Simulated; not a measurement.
# In4P2Cl6: results and run times by method

In4P2Cl6 has 12 atoms, and is taken here as neutral and with spin multiplicity 1. A run at the PBE0-D4/def2-SVP level (248 basis functions) needed 16 s, on 4 threads of an Arm Neoverse V2, building on an earlier run.

Neighbour distances: In–In 3.36 to 3.41 Å, In–Cl 2.33 to 2.65 Å, In–P 2.39 to 2.54 Å. Single points, run with an electronic-structure code. Settings: def2-SVP (248 functions); no search from other starts; core potential; started from an earlier run. Each one ran with 4 threads of an Arm Neoverse V2.

| Method | Energy (hartree) | HOMO–LUMO gap (eV) | Dipole (D) | Wall time | Notes |
| --- | --- | --- | --- | --- | --- |
| PBE-D4 | −4202.42505 | 2.09 | 2.76 | 8.0 s | also forces |
| r²SCAN-D4 | −4203.91827 | 2.45 | – | 21 s |  |
| PBE0-D4 | −4202.70435 | 3.75 | – | 16 s |  |

No ratio to PBE-D4 is drawn for r²SCAN-D4 or PBE0-D4, since the runs differ in settings.

The PBE0-D4 run was launched with `dft run in.yaml --threads 4 --pin off --events-out ev --progress --plain --max-ram 6963MiB`.

Each time is the wall time of a single run on a host shared with other jobs, which makes it rough. The times of the program are those of a development build of December 2026. The results hold for the settings shown, and need not be converged.
